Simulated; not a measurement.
# Timings for K2Sn2Cl6: PBE, MP2 and more

K2Sn2Cl6 has 10 atoms, and is taken here as neutral and with spin multiplicity 1. A run at the MP2/def2-SVP level (208 basis functions) needed 12 s, on 6 threads of an Intel Xeon at 2.5 GHz, building on an earlier run. Every run below took under five minutes.

Neighbour distances: K–Sn 3.76 to 3.81 Å, Sn–Cl 2.49 to 2.59 Å, K–K 4.08 Å, K–Cl 2.98 to 3.21 Å. Single points, run with an electronic-structure code. Settings: no search from other starts. Each one ran with 6 threads of an Intel Xeon at 2.5 GHz.

| Method | Basis | Energy (hartree) | Correlation energy (hartree) | HOMO–LUMO gap (eV) | Dipole (D) | Wall time | Notes |
| --- | --- | --- | --- | --- | --- | --- | --- |
| LDA | def2-TZVP (388 functions) | −4377.26564 | – | 4.15 | – | 9.5 s | core potential; started from an earlier run |
| PBE-D4 | def2-TZVP (388 functions) | −4388.75933 | – | 4.22 | – | 18 s | core potential; started from an earlier run |
| B97M-V | def2-TZVP (388 functions) | −4389.29546 | – | 4.52 | – | 48 s | core potential; started from an earlier run |
| r²SCAN-D4 | def2-TZVP (388 functions) | −4390.22987 | – | 4.68 | 2.60 | 41 s | core potential; started from an earlier run; also forces |
| HF | ANO-RCC-VTZP (416 functions) | −16316.53599 | – | – | 2.67 | 2.7 min | also forces |
| PBE0-D4 | def2-TZVP (388 functions) | −4389.08553 | – | 5.92 | – | 48 s | core potential; started from an earlier run |
| MP2 | def2-SVP (208 functions) | −4382.65278 | −1.08512 | – | – | 12 s | 48 frozen orbitals; core potential; started from an earlier run |

No ratio to PBE-D4/def2-TZVP is drawn for the higher levels, because of different settings or a start from an earlier run.

The MP2/def2-SVP run was launched with `dft run in.yaml --threads 6 --pin off --events-out ev --progress --plain --max-ram 7833MiB`.

Each time is the wall time of a single run on a host shared with other jobs, which makes it rough. The times of the program are those of a development build of December 2026. The results hold for the settings shown, and need not be converged.
